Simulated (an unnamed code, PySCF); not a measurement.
What LDA and CCSD(T) cost for C2H7ClOSi

C2H7ClOSi (SMILES CC(Cl)[SiH2]O) has 12 atoms, and is taken here as neutral and with spin multiplicity 1. A run at the CCSD(T)/def2-TZVPP level (275 basis functions) took 3.4 min in the unnamed code, on 4 threads of an Arm Neoverse V2.

Neighbour distances include: C–Cl 1.81 Å, Si–O 1.64 Å, Si–C 1.89 Å, C–C 1.51 Å. Single points, run with the unnamed code. Hardware for each run: 4 threads of an Arm Neoverse V2.

Method     Basis                       Energy (hartree)  Correlation energy (hartree)  HOMO–LUMO gap (eV)  Dipole (D)  Wall time  Notes
LDA        def2-TZVPP (275 functions)  −901.53096        –                             5.67                –           1.4 s
BLYP-D4    def2-TZVPP (275 functions)  −905.43278        –                             5.81                –           2.3 s
B97M-V     def2-TZVPP (275 functions)  −905.26782        –                             6.45                –           11 s
r²SCAN-D4  def2-TZVPP (275 functions)  −905.34158        –                             6.39                1.29        5.5 s      also forces
HSE06-D4   def2-TZVPP (275 functions)  −905.01420        –                             7.34                –           3.4 s
PBE0-D4    def2-TZVPP (275 functions)  −905.03760        –                             8.13                –           3.3 s
ωB97X-V    def2-TZVPP (275 functions)  −905.32308        –                             12.62               –           8.5 s
PBE-QIDH   def2-TZVPP (275 functions)  −904.84434        –                             –                   –           6.0 s      13 frozen orbitals
MP2        def2-QZVPP (521 functions)  −904.25700        −0.97730                      –                   –           33 s       13 frozen orbitals
RPA@PBE    def2-TZVPP (275 functions)  −904.69494        −1.50507                      –                   –           7.5 s      13 frozen orbitals
CCSD(T)    def2-TZVPP (275 functions)  −904.24671        −0.99650                      –                   –           3.4 min    13 frozen orbitals

On like hardware and at like settings, PBE-QIDH/def2-TZVPP took about 4.3 times as long as LDA/def2-TZVPP, RPA@PBE/def2-TZVPP about 5.4 times and CCSD(T)/def2-TZVPP about 140 times. No ratio to LDA/def2-TZVPP is drawn for r²SCAN-D4/def2-TZVPP or MP2/def2-QZVPP, since the runs differ in settings.

Another geometry was used too. Neighbour distances include: C–Cl 1.81 Å, Si–O 1.62 Å, Si–C 1.92 Å, C–C 1.51 Å. NMR calculations, run with PySCF 2.14.0 (with in-house routines). Settings: density fitting. Each one ran with 1 thread of an Arm Neoverse V1.

Method  Basis                        Mean C shielding (ppm)  Mean H shielding (ppm)  HOMO–LUMO gap (eV)  Notes
OLYP    aug-cc-pVDZ (186 functions)  157.1                   29.02                   5.52
PBE0    pcSseg-1 (134 functions)     151.2                   28.97                   8.26                also field gradients and fields on a grid

The CCSD(T)/def2-TZVPP run was launched with:
    dft run in.yaml --threads 4 --pin off --events-out ev --progress --plain --max-ram 10444MiB

Each time is the wall time of a single run on a shared host, where other jobs can slow it. The unnamed code was a development build of December 2026, and later builds may differ in speed. Unless noted, its times include a search for a lower state from other starts. The results hold for the settings shown, and need not be converged.
